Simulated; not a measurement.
CH3BiCl2: results and run times by method

CH3BiCl2 (SMILES [CH3][Bi]([Cl])[Cl]) has 7 atoms, and is taken here as neutral and with spin multiplicity 1. A run at the CCSD(T)/def2-SVP level (91 basis functions) needed 37 s, on 1 thread of an Arm Neoverse V1. Every run below took under a minute.

Neighbour distances: Bi–Cl 2.44 Å, C–Bi 2.23 Å, C–H 1.09 Å. Single points, computed with an electronic-structure code. Settings: def2-SVP (91 functions); core potential. Each run used 1 thread of an Arm Neoverse V1.

Method    Energy (hartree)  Correlation energy (hartree)  HOMO–LUMO gap (eV)  Wall time  Notes
PBE       −1174.29176       –                             4.04                8.1 s
SVWN5     −1171.07735       –                             3.95                5.4 s
r²SCAN    −1174.71963       –                             4.49                18 s
HF        −1171.91635       –                             11.53               6.6 s
B3LYP     −1174.79994       –                             5.49                11 s
HSE06     −1174.33065       –                             5.19                12 s
PBE0      −1174.34943       –                             5.95                11 s
PBE-QIDH  −1173.78290       –                             –                   15 s       15 frozen orbitals
MP2       −1172.43702       −0.52067                      –                   5.7 s      15 frozen orbitals
RPA@PBE   −1172.73060       −0.85548                      –                   16 s       15 frozen orbitals
CCSD(T)   −1172.49754       −0.58119                      –                   37 s       15 frozen orbitals

With matching settings and hardware, PBE0 took about 1.3 times as long as PBE, MP2 about 0.70 times and RPA@PBE about 1.9 times. A ratio under one can come from fewer iterations or a quieter host. No ratio to PBE is drawn for HSE06, PBE-QIDH or CCSD(T), because of different settings or possibly different loads on the hosts. MP2 gives 90 % of the correlation energy of CCSD(T).

The CCSD(T) run was launched with:
    dft run molecule.yaml --threads 1 --pin off --max-ram 2610MiB --events-out events.jsonl --progress --plain --runs-dir runs

Each time is the wall time of a single run on a host shared with other jobs, which makes it rough. The program was a development build of December 2026, and later builds may differ in speed. Unless noted, its times include a search for a lower state from other starts. Results belong to these settings; their convergence is not shown here.
